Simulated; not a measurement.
# C16H21B at 3 levels of theory: results, times and hardware

C16H21B (SMILES c1ccc2c(c1)CB1C3CCCC(C3)CC1C2) has 38 atoms, and is taken here as neutral and with spin multiplicity 1. A run at the PBE0-D4/def2-TZVP level (653 basis functions) finished in 12 s, on 8 threads of an Intel Xeon 6975P-C (Granite Rapids). Every run below took under a minute.

Neighbour distances: C–C 1.38 to 1.54 Å, B–C 1.57 to 1.58 Å, C–H 1.08 to 1.10 Å. Single points, run with an electronic-structure code. Each one ran with 8 threads of an Intel Xeon 6975P-C (Granite Rapids).
- r²SCAN-D4 (def2-SVP, 343 functions; no search from other starts): 3.3 s; energy −646.38705 hartree, HOMO–LUMO gap 4.59 eV
- HF (STO-3G, 106 functions): 0.60 s; energy −635.21829 hartree

No cost ratio is given, since the runs differ in settings.

Another geometry was used too. Neighbour distances: C–C 1.40 to 1.56 Å, B–C 1.57 to 1.58 Å, C–H 1.10 to 1.13 Å. Single point, run with an electronic-structure code. Settings: def2-TZVP (653 functions). PBE0-D4 took 12 s on 8 threads of an Intel Xeon 6975P-C (Granite Rapids). Result: energy −646.70447 hartree.

The PBE0-D4/def2-TZVP run was launched with `dft run input.yaml --threads 8 --pin off --max-ram 20880MiB --events-out events.jsonl --progress --plain --runs-dir runs`.

Each time is the wall time of a single run on a host shared with other jobs, which makes it rough. The times of the program are those of a development build of December 2026. Unless noted, its times include a search for a lower state from other starts. Results belong to these settings; their convergence is not shown here.
